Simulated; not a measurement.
# Timings for CH4NaO: PBE, CCSD(T) and more

CH4NaO has 7 atoms, and is taken here with a charge of +1 and with spin multiplicity 1. A run at the CCSD(T)/def2-TZVPPD level (180 basis functions) finished in 42 s, on 2 threads of an Arm Neoverse V2. Every run below took under a minute.

Neighbour distances: Na–O 2.20 Å, C–O 1.44 Å, O–H 0.96 Å, C–H 1.09 Å. Single points, run with an electronic-structure code. Each run used 2 threads of an Arm Neoverse V2.

| Method | Basis | Energy (hartree) | Correlation energy (hartree) | HOMO–LUMO gap (eV) | Wall time | Notes |
| --- | --- | --- | --- | --- | --- | --- |
| PBE-D4 | def2-TZVPPD (180 functions) | −277.64131 | – | – | 1.6 s |  |
| revPBE-D4 | def2-TZVPPD (180 functions) | −277.82690 | – | – | 1.7 s |  |
| B97M-V | def2-TZVPPD (180 functions) | −277.83275 | – | – | 9.0 s |  |
| r²SCAN-D4 | def2-TZVPPD (180 functions) | −277.80439 | – | – | 3.6 s |  |
| B3LYP-D4 | def2-TZVPPD (180 functions) | −277.91857 | – | – | 2.6 s |  |
| PBE0-D4 | def2-TZVPPD (180 functions) | −277.66591 | – | 7.70 | 2.3 s |  |
| ωB97M-V | def2-TZVPPD (180 functions) | −277.83022 | – | – | 8.5 s |  |
| B2PLYP | def2-TZVPPD (180 functions) | −277.74240 | – | – | 4.3 s | 3 frozen orbitals |
| MP2 | def2-QZVPPD (319 functions) | −277.46263 | −0.64365 | – | 10 s | 3 frozen orbitals |
| CCSD(T) | def2-TZVPPD (180 functions) | −277.43732 | −0.63002 | – | 42 s | 3 frozen orbitals |

At the same numerical settings on the same kind of machine, ωB97M-V/def2-TZVPPD took about 5.2 times as long as PBE-D4/def2-TZVPPD, B2PLYP/def2-TZVPPD about 2.6 times and CCSD(T)/def2-TZVPPD about 25 times. No ratio to PBE-D4/def2-TZVPPD is drawn for MP2/def2-QZVPPD, since the runs differ in settings.

The CCSD(T)/def2-TZVPPD run was launched with `dft run in.yaml --threads 2 --pin off --events-out ev --progress --plain --max-ram 5222MiB`.

Each time is the wall time of a single run on a shared host, where other jobs can slow it. The program was a development build of December 2026, and later builds may differ in speed. Unless noted, its times include a search for a lower state from other starts. Results belong to these settings; their convergence is not shown here.
